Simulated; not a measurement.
# WO3Br at 12 levels of theory: results, times and hardware

WO3Br has 5 atoms, and is taken here with a charge of −1 and with spin multiplicity 1. A run at the CCSD(T)/def2-SVPD level (145 basis functions) took 46 s, on 4 threads of an Arm Neoverse V1, building on an earlier run.

Neighbour distances: W–Br 2.54 Å, W–O 1.75 Å. Single points, computed with an electronic-structure code. Settings: no search from other starts; core potential; started from an earlier run. Each one ran with 4 threads of an Arm Neoverse V1.

| Method | Basis | Energy (hartree) | Correlation energy (hartree) | HOMO–LUMO gap (eV) | Wall time | Notes |
| --- | --- | --- | --- | --- | --- | --- |
| PBE-D4 | def2-TZVPD (220 functions) | −2866.80876 | – | 4.46 | 2.6 s |  |
| revPBE-D4 | def2-TZVPD (220 functions) | −2867.16577 | – | 4.40 | 2.8 s |  |
| B97M-V | def2-TZVPD (220 functions) | −2866.82203 | – | 5.02 | 11 s |  |
| r²SCAN-D4 | def2-TZVPD (220 functions) | −2867.28284 | – | 5.11 | 4.8 s |  |
| HF | def2-TZVPD (220 functions) | −2863.73414 | – | 11.27 | 2.2 s |  |
| CAM-B3LYP-D4 | def2-TZVPD (220 functions) | −2867.35642 | – | 8.41 | 4.6 s |  |
| r²SCANh-D4 | def2-TZVPD (220 functions) | −2867.23056 | – | 5.91 | 6.0 s |  |
| ωB97M-V | def2-TZVPD (220 functions) | −2867.04956 | – | 9.41 | 12 s |  |
| PBE-QIDH | def2-TZVPD (220 functions) | −2866.34254 | – | – | 7.5 s | 12 frozen orbitals |
| MP2 | def2-TZVPD (220 functions) | −2865.21386 | −1.47968 | – | 3.6 s | 12 frozen orbitals |
| RPA@PBE | def2-TZVPD (220 functions) | −2865.68867 | −2.04982 | – | 6.5 s | 12 frozen orbitals |
| CCSD(T) | def2-SVPD (145 functions) | −2864.37176 | −1.24814 | – | 46 s | 12 frozen orbitals |

No ratio to PBE-D4/def2-TZVPD is drawn for the higher levels, because of different settings or a start from an earlier run.

The CCSD(T)/def2-SVPD run was launched with `dft run in.yaml --threads 4 --pin off --events-out ev --progress --plain --max-ram 3916MiB`.

Each time is the wall time of a single run on a shared host, where other jobs can slow it. The times of the program are those of a development build of December 2026. The results hold for the settings shown, and need not be converged.
